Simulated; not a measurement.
# Timings for Na16IBr15: PBEsol and HSE06

The system is a periodic cell of composition Na16IBr15. A run at the HSE06 level (64 atoms, 1×1×1 k mesh) needed 16 s, on one NVIDIA GB200 GPU and 8 threads of an Arm Neoverse V2.

Cell: 64 atoms, space group Cmmm, edges of 11.922 Å, angles of 90°, 26.48 Å³ per atom. Single point with forces, populations and analysis of states, computed with an electronic-structure code. Settings: plane waves to 420 eV with PAW; a 1×1×1 k mesh; no spin polarisation. HSE06 took 16 s on one NVIDIA GB200 GPU and 8 threads of an Arm Neoverse V2. Result: gap 5.02 eV, largest force 0.010 eV/Å.

Starting cell: 64 atoms, edges of 11.911 Å, angles of 90°, 26.40 Å³ per atom. Relaxation of the atoms and part of the cell, run with an electronic-structure code. Further output: populations. Settings: plane waves to 420 eV with PAW; a 1×1×1 shifted k mesh; no spin polarisation; symmetry off. PBEsol took 4.0 s on one NVIDIA GB200 GPU and 8 threads of an Arm Neoverse V2. Result: relaxed volume 26.48 Å³/atom, gap 4.38 eV.

The HSE06 run was launched with `dft run in.yaml --threads 8 --pin off --max-ram 118750MiB --runs-dir r --events-out ev --progress --plain --backend cuda --devices 0, --max-vram 170GiB`.

Each time is the wall time of a single run on a host shared with other jobs, which makes it rough. Other jobs may have used the GPU too. The times of the program are those of a development build of December 2026. Gaps are read on the k mesh, which can miss the band edges. Results belong to these settings; their convergence is not shown here.
